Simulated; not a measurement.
# GaAlSiH5 at 2 levels of theory: results, times and hardware

GaAlSiH5 has 8 atoms, and is taken here with a charge of −1 and with spin multiplicity 3, which need not be its ground state. A run at the r²SCAN-D4/def2-SVPD level (126 basis functions) needed 3.6 s, on 2 threads of an Intel Xeon Platinum 8375C (Ice Lake).

Neighbour distances include: Ga–Si 2.59 Å, Ga–Al 2.65 Å, Al–Si 2.51 Å, Si–H 1.54 to 1.55 Å. Single points, computed with an electronic-structure code. Settings: unrestricted. Each one ran with 2 threads of an Intel Xeon Platinum 8375C (Ice Lake).
- r²SCAN-D4 (def2-SVPD, 126 functions; no search from other starts): 3.6 s; energy −2459.27594 hartree
- HF (STO-3G, 41 functions): 3.6 s; energy −2428.28455 hartree

No cost ratio is given, since the runs differ in settings. The highest filled level lies above zero in at least one run, where the extra charge is then held only by the finite basis. ⟨S²⟩ of the unrestricted determinant reaches 2.28, against 2.00 for a pure spin state.

The r²SCAN-D4/def2-SVPD run was launched with `dft run input.yaml --threads 2 --pin off --max-ram 4350MiB --events-out events.jsonl --progress --plain --runs-dir runs`.

Each time is the wall time of a single run on a host shared with other jobs, which makes it rough. The program was a development build of December 2026, and later builds may differ in speed. Unless noted, its times include a search for a lower state from other starts. The results hold for the settings shown, and need not be converged.
